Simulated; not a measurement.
# What BLYP and CCSD(T) cost for C2H5NSi

C2H5NSi (SMILES CC1=N[SiH2]1) has 9 atoms, and is taken here as neutral and with spin multiplicity 1. A run at the CCSD(T)/def2-TZVPP level (205 basis functions) finished in 69 s, on 2 threads of an Arm Neoverse V1. Every run below took under five minutes.

Neighbour distances include: Si–N 1.79 Å, Si–C 1.79 Å, C–N 1.28 Å, C–C 1.48 Å. Single points, computed with an electronic-structure code. Hardware for each run: 2 threads of an Arm Neoverse V1.

| Method | Basis | Energy (hartree) | Correlation energy (hartree) | HOMO–LUMO gap (eV) | Dipole (D) | Wall time | Notes |
| --- | --- | --- | --- | --- | --- | --- | --- |
| BLYP-D4 | def2-TZVPP (205 functions) | −423.43360 | – | 3.83 | – | 2.4 s |  |
| revPBE-D4 | def2-TZVPP (205 functions) | −423.39822 | – | 3.83 | – | 2.4 s |  |
| B97M-V | def2-TZVPP (205 functions) | −423.39548 | – | 4.44 | – | 12 s |  |
| r²SCAN-D4 | def2-TZVPP (205 functions) | −423.37001 | – | 4.23 | 2.10 | 6.0 s | also forces |
| HSE06-D4 | def2-TZVPP (205 functions) | −423.18068 | – | 5.36 | – | 3.4 s |  |
| PBE0-D4 | def2-TZVPP (205 functions) | −423.19503 | – | 6.15 | – | 3.1 s |  |
| r²SCAN0-D4 | def2-TZVPP (205 functions) | −423.34767 | – | 6.40 | – | 5.5 s |  |
| B2PLYP | def2-TZVPP (205 functions) | −423.23842 | – | – | – | 6.0 s | 8 frozen orbitals |
| MP2 | def2-QZVPP (391 functions) | −422.74081 | −0.68870 | – | – | 22 s | 8 frozen orbitals |
| RPA@PBE | def2-TZVPP (205 functions) | −423.06670 | −1.07703 | – | – | 5.5 s | 8 frozen orbitals |
| CCSD(T) | def2-TZVPP (205 functions) | −422.74566 | −0.70897 | – | – | 69 s | 8 frozen orbitals |

At the same numerical settings on the same kind of machine, B2PLYP/def2-TZVPP took about 2.5 times as long as BLYP-D4/def2-TZVPP, RPA@PBE/def2-TZVPP about 2.3 times and CCSD(T)/def2-TZVPP about 28 times. No ratio to BLYP-D4/def2-TZVPP is drawn for r²SCAN-D4/def2-TZVPP or MP2/def2-QZVPP, since the runs differ in settings.

The CCSD(T)/def2-TZVPP run was launched with `dft run in.yaml --threads 2 --pin off --events-out ev --progress --plain --max-ram 4352MiB`.

Times are wall-clock times, each measured once on a host shared with other jobs, which makes it rough. The program was a development build of December 2026, and later builds may differ in speed. Unless noted, its times include a search for a lower state from other starts. The results hold for the settings shown, and need not be converged.
